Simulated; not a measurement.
# The cost of calculations on C4H8O2

C4H8O2 has 14 atoms, and is taken here with a charge of −1 and with spin multiplicity 2. A run at the PBE0-DH/6-31++G** level (156 basis functions) needed 40 s, on 2 threads of an AMD EPYC 7R13 (Zen 3). Every run below took under a minute.

Neighbour distances: C–O 1.42 Å, C–C 1.51 Å, C–H 1.09 to 1.10 Å. Single points, computed with an electronic-structure code. Settings: 6-31++G** (156 functions); unrestricted. Hardware for each run: 2 threads of an AMD EPYC 7R13 (Zen 3).

| Method | Energy (hartree) | Wall time | Notes |
| --- | --- | --- | --- |
| CAM-B3LYP-D4 | −307.51200 | 14 s | density fitting; also forces |
| PBE0-DH | −307.26936 | 40 s | 6 frozen orbitals |

No cost ratio is given, since the runs differ in settings.

The PBE0-DH run was launched with `dft run in.yaml --threads 2 --pin off --events-out ev --progress --plain --max-ram 22528MiB --backend cpu`.

Times are wall-clock times, each measured once on a shared host, where other jobs can slow it. The times of the program are those of a development build of December 2026. Unless noted, its times include a search for a lower state from other starts. The results hold for the settings shown, and need not be converged.
